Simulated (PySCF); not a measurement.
# How long does G₀W₀@PBE0 take for GeSiH3OCl?

The system is GeSiH3OCl in a periodic box. A run at the G₀W₀@PBE0 level (7 atoms, 1×1×1 k mesh) took 1.8 min in PySCF, on 2 threads of an Intel Xeon at 2.7 GHz, building on an earlier run. Every run below took under five minutes.

Cell: 7 atoms, edges of 12.000, 14.000 and 12.000 Å, angles of 90°. Single points, computed with PySCF 2.14.0. Settings: Gaussian basis pob-tzvp-rev2 (all-electron); a 1×1×1 k mesh; no spin polarisation; integrals read from an earlier run. Each run used 2 threads of an Intel Xeon at 2.7 GHz.
- RPA@PBE (20 frozen bands; time includes a second solve with a finite-size correction): 1.7 min; correlation energy −3.976 eV/atom
- G₀W₀@PBE0 (20 frozen bands): 1.8 min; gap 9.68 eV

No cost ratio is given, because of a start from an earlier run. The 9.68 eV of G₀W₀@PBE0 is a quasiparticle gap; its starting point has 5.98 eV.

The G₀W₀@PBE0 run was launched with `OMP_NUM_THREADS=2 python -u run.py > log`.

Times are wall-clock times, each measured once on a host shared with other jobs, which makes it rough. Gaps lie between the cell's highest filled and lowest empty level on the k mesh. The results hold for the settings shown, and need not be converged.
